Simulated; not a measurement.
# How long does CCSD(T) take for BSiHSO?

BSiHSO (SMILES B=[Si]1OS1) has 5 atoms, and is taken here as neutral and with spin multiplicity 1. A run at the CCSD(T)/def2-TZVPP level (160 basis functions) finished in 44 s, on 2 threads of an Intel Xeon at 2.7 GHz. Every run below took under a minute.

Neighbour distances include: Si–S 2.08 Å, S–O 1.77 Å, Si–O 1.67 Å, B–Si 1.94 Å. Single points, computed with an electronic-structure code. Settings: def2-TZVPP (160 functions). Each one ran with 2 threads of an Intel Xeon at 2.7 GHz.

| Method | Energy (hartree) | Correlation energy (hartree) | HOMO–LUMO gap (eV) | Wall time | Notes |
| --- | --- | --- | --- | --- | --- |
| PBE-D4 | −787.87136 | – | – | 3.7 s |  |
| r²SCAN-D4 | −788.18643 | – | – | 7.0 s |  |
| B3LYP-D4 | −788.33883 | – | – | 4.1 s |  |
| PBE0-D4 | −787.91628 | – | 2.73 | 4.0 s |  |
| ωB97M-V | −788.21959 | – | – | 11 s |  |
| CCSD(T) | −787.17723 | −0.66953 | – | 44 s | 12 frozen orbitals |

On like hardware and at like settings, r²SCAN-D4 took about 1.9 times as long as PBE-D4, ωB97M-V about 2.8 times and CCSD(T) about 12 times.

The CCSD(T) run was launched with `dft run in.yaml --threads 2 --pin off --events-out ev --progress --plain --max-ram 4352MiB`.

Each time is the wall time of a single run on a shared host, where other jobs can slow it. The times of the program are those of a development build of December 2026. Unless noted, its times include a search for a lower state from other starts. The results hold for the settings shown, and need not be converged.
